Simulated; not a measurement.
# The cost of calculations on CH4Cl2MoO3

CH4Cl2MoO3 has 11 atoms, and is taken here with a charge of +1 and with spin multiplicity 2. A run at the CCSD(T)/def2-TZVPP level (320 basis functions) took 2.3 min, on one NVIDIA H100 GPU and 2 threads of an AMD EPYC 7R13 (Zen 3). Every run below took under five minutes.

Neighbour distances include: Mo–Cl 2.32 Å, Mo–O 1.65 to 1.86 Å, C–O 1.39 Å, O–H 0.96 Å. Single points, run with an electronic-structure code. Settings: unrestricted; core potential. Each run used one NVIDIA H100 GPU and 2 threads of an AMD EPYC 7R13 (Zen 3).

| Method | Basis | Energy (hartree) | Correlation energy (hartree) | Wall time | Notes |
| --- | --- | --- | --- | --- | --- |
| PBE-D4 | def2-TZVPP (320 functions) | −1254.18604 | – | 14 s |  |
| r²SCAN-D4 | def2-TZVPP (320 functions) | −1254.64125 | – | 17 s |  |
| B3LYP-D4 | def2-TZVPP (320 functions) | −1254.83051 | – | 15 s |  |
| PBE0-D4 | def2-TZVPP (320 functions) | −1254.15717 | – | 10 s |  |
| ωB97M-V | def2-TZVPP (320 functions) | −1254.50359 | – | 18 s |  |
| B2PLYP | def2-TZVPP (320 functions) | −1254.24115 | – | 24 s | 14 frozen orbitals |
| MP2 | def2-QZVPP (569 functions) | −1253.17162 | −1.91494 | 48 s | 14 frozen orbitals |
| CCSD(T) | def2-TZVPP (320 functions) | −1253.11497 | −1.90244 | 2.3 min | 14 frozen orbitals |

No ratio to PBE-D4/def2-TZVPP is drawn for the higher levels, because of different settings or searches for a lower state. ⟨S²⟩ of the unrestricted determinant reaches 1.58, against 0.75 for a pure spin state. The T1 diagnostic reaches 0.059, so coupled cluster is less dependable here than usual.

The CCSD(T)/def2-TZVPP run was launched with `dft run in.yaml --threads 2 --pin off --events-out ev --progress --plain --max-ram 32768MiB --backend cuda --devices 0, --max-vram 18GiB`.

Times are wall-clock times, each measured once on a host shared with other jobs, which makes it rough. Other jobs may have used the GPU too. The program was a development build of December 2026, and later builds may differ in speed. Unless noted, its times include a search for a lower state from other starts. The results hold for the settings shown, and need not be converged.
